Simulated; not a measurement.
# ZnNHO at 2 levels of theory: results, times and hardware

ZnNHO has 4 atoms, and is taken here as neutral and with spin multiplicity 1. A run at the r²SCAN-D4/def2-SVP level (64 basis functions) took 0.99 s, on 2 threads of an Arm Neoverse V1.

Neighbour distances: Zn–N 1.86 Å, N–O 1.34 Å, O–H 0.98 Å. Single points, computed with an electronic-structure code. Hardware for each run: 2 threads of an Arm Neoverse V1.

| Method | Basis | Energy (hartree) | Wall time | Notes |
| --- | --- | --- | --- | --- |
| r²SCAN-D4 | def2-SVP (64 functions) | −1909.37175 | 0.99 s | no search from other starts |
| HF | STO-3G (29 functions) | −1885.33806 | 0.78 s |  |

No ratio is drawn from the two times, since the runs differ in settings.

The r²SCAN-D4/def2-SVP run was launched with `dft run input.yaml --threads 2 --pin off --max-ram 4350MiB --events-out events.jsonl --progress --plain --runs-dir runs`.

Times are wall-clock times, each measured once on a shared host, where other jobs can slow it. The program was a development build of December 2026, and later builds may differ in speed. Unless noted, its times include a search for a lower state from other starts. Results belong to these settings; their convergence is not shown here.
